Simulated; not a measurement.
C2H9AlSi: results and run times by method

C2H9AlSi (SMILES [CH3][AlH2-][SiH+]C) has 13 atoms, and is taken here as neutral and with spin multiplicity 1. A run at the r²SCAN-D4/def2-SVP level (109 basis functions) took 3.3 s, on 2 threads of an Intel Xeon at 2.5 GHz (Skylake/Cascade Lake). Every run below took under ten seconds.

Neighbour distances include: Al–Si 2.52 Å, Si–C 1.91 Å, Al–C 2.01 Å, Si–H 1.50 Å. Single points, computed with an electronic-structure code. Each run used 2 threads of an Intel Xeon at 2.5 GHz (Skylake/Cascade Lake).

Method     Basis                     Energy (hartree)  Wall time  Notes
r²SCAN-D4  def2-SVP (109 functions)  −613.14000        3.3 s      no search from other starts
HF         STO-3G (37 functions)     −604.61048        0.41 s

No cost ratio is given, since the runs differ in settings.

The r²SCAN-D4/def2-SVP run was launched with:
    dft run input.yaml --threads 2 --pin off --max-ram 4350MiB --events-out events.jsonl --progress --plain --runs-dir runs

Each time is the wall time of a single run on a host shared with other jobs, which makes it rough. The times of the program are those of a development build of December 2026. Unless noted, its times include a search for a lower state from other starts. The results hold for the settings shown, and need not be converged.
